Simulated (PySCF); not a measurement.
# Timings for C8H12BF: KT2 and PBE0

C8H12BF (SMILES CC#CC1CCCB(F)C1) has 22 atoms, and is taken here as neutral and with spin multiplicity 1. A run at the PBE0/def2-SVP level (200 basis functions) finished in 17 s in PySCF, on 1 thread of an Arm Neoverse V1. Every run below took under a minute.

Neighbour distances: B–F 1.33 Å, C–C 1.20 to 1.54 Å, B–C 1.58 Å, C–H 1.09 to 1.10 Å. Single point, run with PySCF 2.14.0 (with in-house routines). Settings: def2-SVP (200 functions); density fitting. PBE0 took 17 s on 1 thread of an Arm Neoverse V1. Result: energy −435.96213 hartree, HOMO–LUMO gap 7.14 eV, dipole 1.25 D.

The geometry is the same as above. NMR calculation, computed with PySCF 2.14.0 (with in-house routines). Settings: 6-31G* (164 functions); density fitting. KT2 took 45 s on 1 thread of an Arm Neoverse V1. Result: mean C shielding 159.6 ppm, mean H shielding 30.56 ppm, HOMO–LUMO gap 4.90 eV.

Each time is the wall time of a single run on a host shared with other jobs, which makes it rough. Results belong to these settings; their convergence is not shown here.
